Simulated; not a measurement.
# What PBE and r²SCAN cost for Ca2Bi

The system is a crystal of composition Ca2Bi. A run at the r²SCAN level (6 atoms, 6×6×4 k mesh) finished in 32 s, on 1 thread of an Intel Xeon Platinum 8175M (Skylake). Every run below took under five minutes.

Cell: 6 atoms, space group P4/nmm, edges of 4.847, 4.847 and 8.594 Å, angles of 90°, 33.65 Å³ per atom. Single points with forces and stress, computed with an electronic-structure code. Settings: a 6×6×4 k mesh; no spin polarisation. Each one ran with 1 thread of an Intel Xeon Platinum 8175M (Skylake).

| Method | Basis | Gap (eV) | Pressure (GPa) | Largest force (eV/Å) | Wall time | Notes |
| --- | --- | --- | --- | --- | --- | --- |
| PBE | PAW, 420 eV | none | 0.0 | 0.005 | 2.1 min | also bands on a path, DOS, Bader charges, populations and fields on a grid |
| r²SCAN | PAW, 500 eV | none | −0.6 | 0.029 | 32 s |  |

No cost ratio is given, since the runs differ in settings.

The r²SCAN run was launched with `dft run input.yaml --threads 1 --pin off --max-ram 2560MiB --backend cpu --events-out ev --progress --plain --runs-dir out`.

Each time is the wall time of a single run on a shared host, where other jobs can slow it. The times of the program are those of a development build of December 2026. Results belong to these settings; their convergence is not shown here.
